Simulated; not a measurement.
Timings for CHFSn: HF and r²SCAN

CHFSn (SMILES [CH]#[Sn][F]) has 4 atoms, and is taken here as neutral and with spin multiplicity 1. A run at the r²SCAN-D4/def2-SVP level (59 basis functions) finished in 1.5 s, on 1 thread of an AMD EPYC 7R43 (Zen 3). Every run below took under ten seconds.

Neighbour distances: Sn–F 2.08 Å, Sn–C 2.21 Å, C–H 1.10 Å. Single points, run with an electronic-structure code. Each run used 1 thread of an AMD EPYC 7R43 (Zen 3).

Method     Basis                    Energy (hartree)  Wall time  Notes
r²SCAN-D4  def2-SVP (59 functions)  −352.59832        1.5 s      no search from other starts; core potential
HF         STO-3G (38 functions)    −6099.09737       1.0 s

No cost ratio is given, since the runs differ in settings.

The r²SCAN-D4/def2-SVP run was launched with:
    dft run input.yaml --threads 1 --pin off --max-ram 2610MiB --events-out events.jsonl --progress --plain --runs-dir runs

Times are wall-clock times, each measured once on a host shared with other jobs, which makes it rough. The program was a development build of December 2026, and later builds may differ in speed. Unless noted, its times include a search for a lower state from other starts. The results hold for the settings shown, and need not be converged.
